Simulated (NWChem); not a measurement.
# Timings for B2NH4F: HF, PBE0 and more

B2NH4F (SMILES B[NH+]BF) has 8 atoms, and is taken here with a charge of +1 and with spin multiplicity 2. A run at the PBE0/6-31+G* level (80 basis functions) finished in 65 s in NWChem, on 1 thread of an Intel Xeon 6975P-C (Granite Rapids). Every run below took under five minutes.

Neighbour distances: B–F 1.29 Å, B–N 1.36 to 1.47 Å, N–H 1.02 Å, B–H 1.17 to 1.18 Å. Single points with forces, computed with NWChem 7.3.0. Settings: unrestricted. Each run used 1 thread of an Intel Xeon 6975P-C (Granite Rapids).

| Method | Basis | Energy (hartree) | Wall time | Notes |
| --- | --- | --- | --- | --- |
| HF | 3-21G (44 functions) | −204.19940 | 4.5 s |  |
| B3LYP | 6-31G* (68 functions) | −206.41253 | 49 s | Cartesian functions |
| PBE0 | 6-31+G* (80 functions) | −206.16705 | 65 s |  |

No ratio to HF/3-21G is drawn for B3LYP/6-31G* or PBE0/6-31+G*, since the runs differ in settings.

The PBE0/6-31+G* run was launched with `nwchem nw.nw > nw.out`.

Times are wall-clock times, each measured once on a shared host, where other jobs can slow it. Results belong to these settings; their convergence is not shown here.
